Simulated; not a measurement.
C5H9N2O at 2 levels of theory: results, times and hardware

C5H9N2O (SMILES COC[n+]1cc[nH]c1) has 17 atoms, and is taken here with a charge of +1 and with spin multiplicity 1. A run at the r²SCAN-D4/def2-SVP level (157 basis functions) took 1.9 s, on 4 threads of an Arm Neoverse V2. Every run below took under ten seconds.

Neighbour distances include: C–O 1.37 to 1.42 Å, C–N 1.33 to 1.48 Å, C–C 1.36 Å, N–H 1.01 Å. Single points, computed with an electronic-structure code. Each one ran with 4 threads of an Arm Neoverse V2.

Method     Basis                     Energy (hartree)  Wall time  Notes
r²SCAN-D4  def2-SVP (157 functions)  −379.93687        1.9 s      no search from other starts
HF         STO-3G (49 functions)     −373.43479        0.20 s

No ratio is drawn from the two times, since the runs differ in settings.

The r²SCAN-D4/def2-SVP run was launched with:
    dft run input.yaml --threads 4 --pin off --max-ram 7830MiB --events-out events.jsonl --progress --plain --runs-dir runs

Each time is the wall time of a single run on a host shared with other jobs, which makes it rough. The times of the program are those of a development build of December 2026. Unless noted, its times include a search for a lower state from other starts. Results belong to these settings; their convergence is not shown here.
